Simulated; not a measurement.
# NaMg6Fe at 3 levels of theory: results, times and hardware

The system is a crystal of composition NaMg6Fe. A run at the r²SCAN+U level (8 atoms, 6×5×5 k mesh) finished in 2.7 min, on 4 threads of an Intel Xeon Platinum 8175M (Skylake). Every run below took under five minutes.

Cell: 8 atoms, space group Amm2, edges of 4.983, 6.233 and 6.233 Å, angles of 63.4°, 90° and 90°, 21.63 Å³ per atom. Single points with forces and stress, computed with an electronic-structure code. Settings: a 6×5×5 k mesh; spin-polarised. Each run used 4 threads of an Intel Xeon Platinum 8175M (Skylake).

| Method | Basis | Gap (eV) | Pressure (GPa) | Largest force (eV/Å) | Net moment (μB) | Wall time | Notes |
| --- | --- | --- | --- | --- | --- | --- | --- |
| PBE+U | PAW, 420 eV | none | 1.5 | 0.216 | 2.99 | 98 s | U = 4.3 eV on Fe; also fields on a grid |
| PBEsol | PAW, 420 eV | none | −1.0 | 0.102 | 2.47 | 32 s |  |
| r²SCAN+U | PAW, 500 eV | none | 1.2 | 0.266 | 3.07 | 2.7 min | U = 8 eV on Fe; also bands on a path |

No ratio to PBE+U is drawn for r²SCAN+U, since the runs differ in settings.

The r²SCAN+U run was launched with `dft run input.yaml --threads 4 --pin off --max-ram 11264MiB --backend cpu --events-out ev --progress --plain --runs-dir out`.

Times are wall-clock times, each measured once on a host shared with other jobs, which makes it rough. The times of the program are those of a development build of December 2026. With spin, its times can include a search for a lower state. Some runs may not have reached the lowest state. Results belong to these settings; their convergence is not shown here.
